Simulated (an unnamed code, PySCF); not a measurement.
How long does PBE0 take for C4H4N2O2S?

C4H4N2O2S (SMILES COC(=O)c1ncsn1) has 13 atoms, and is taken here as neutral and with spin multiplicity 1. An NMR calculation at the PBE0/pcSseg-1 level (180 basis functions) needed 25 s in PySCF, on 1 thread of an Arm Neoverse V1.

Neighbour distances include: N–S 1.61 Å, C–S 1.74 Å, C–O 1.20 to 1.42 Å, C–N 1.29 to 1.35 Å. NMR calculations with field gradients, run with PySCF 2.14.0 (with in-house routines). Settings: density fitting. Each run used 1 thread of an Arm Neoverse V1.

Method   Basis                      Mean C shielding (ppm)  Mean H shielding (ppm)  HOMO–LUMO gap (eV)  Wall time  Notes
BLYP     def2-SVPD (225 functions)  55.7                    26.39                   3.69                52 s       also a triplet excitation
PBE0     pcSseg-1 (180 functions)   45.1                    26.17                   6.25                25 s
ωB97X-D  3-21G (93 functions)       84.8                    27.54                   9.79                11 s

No ratio to BLYP/def2-SVPD is drawn for PBE0/pcSseg-1 or ωB97X-D/3-21G, since the runs differ in settings.

Another geometry was used too. Neighbour distances include: N–S 1.62 Å, C–S 1.74 Å, C–O 1.20 to 1.42 Å, C–N 1.28 to 1.35 Å. Single point, run with the unnamed code. Settings: def2-SVP (150 functions); no search from other starts; r²SCAN-D4 on 4 threads of an Arm Neoverse V1. Result: energy −812.28793 hartree.

The r²SCAN-D4/def2-SVP run was launched with:
    dft run input.yaml --threads 4 --pin off --max-ram 7830MiB --events-out events.jsonl --progress --plain --runs-dir runs

Each time is the wall time of a single run on a host shared with other jobs, which makes it rough. The results hold for the settings shown, and need not be converged.
